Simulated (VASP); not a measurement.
# Timings for LiCu31O16: PBE and r²SCAN

The system is a supercell of composition LiCu31O16. A run at the r²SCAN level (48 atoms, 2×2×2 k mesh) needed 16 min in VASP, on one NVIDIA H100 GPU and 4 MPI ranks on an AMD EPYC 7R13 (Zen 3).

Cell: 48 atoms, edges of 8.520 Å, angles of 90°, 12.88 Å³ per atom. Single points with forces and stress, run with VASP 6.6.1. Settings: a 2×2×2 k mesh; no spin polarisation.

| Method | Basis | Gap (eV) | Pressure (GPa) | Largest force (eV/Å) | Wall time | Hardware | Notes |
| --- | --- | --- | --- | --- | --- | --- | --- |
| PBE | PAW (Cu, Li_sv, O), 650 eV | 0.60 | 3.4 | 0.027 | 35 min | 1 MPI rank, Intel Xeon | also fields on a grid |
| r²SCAN | PAW (Cu, Li_sv, O), 720 eV | 0.82 | −0.7 | 0.209 | 16 min | 1 × NVIDIA H100 + 4 MPI ranks, AMD EPYC 7R13 (Zen 3) | also field gradients |

No ratio is drawn from the two times, since the runs differ in hardware and settings. The time of r²SCAN includes a first step with PBE, which took 7.8 min. A busy host probably lengthened the run of r²SCAN.

Each step of the r²SCAN run was launched with `mpirun -np 4 vasp_std > vasp.out`.

Each time is the wall time of a single run on a shared host, where other jobs can slow it. Other jobs may have used the GPU too. Gaps lie between the cell's highest filled and lowest empty level on the k mesh. Results belong to these settings; their convergence is not shown here.
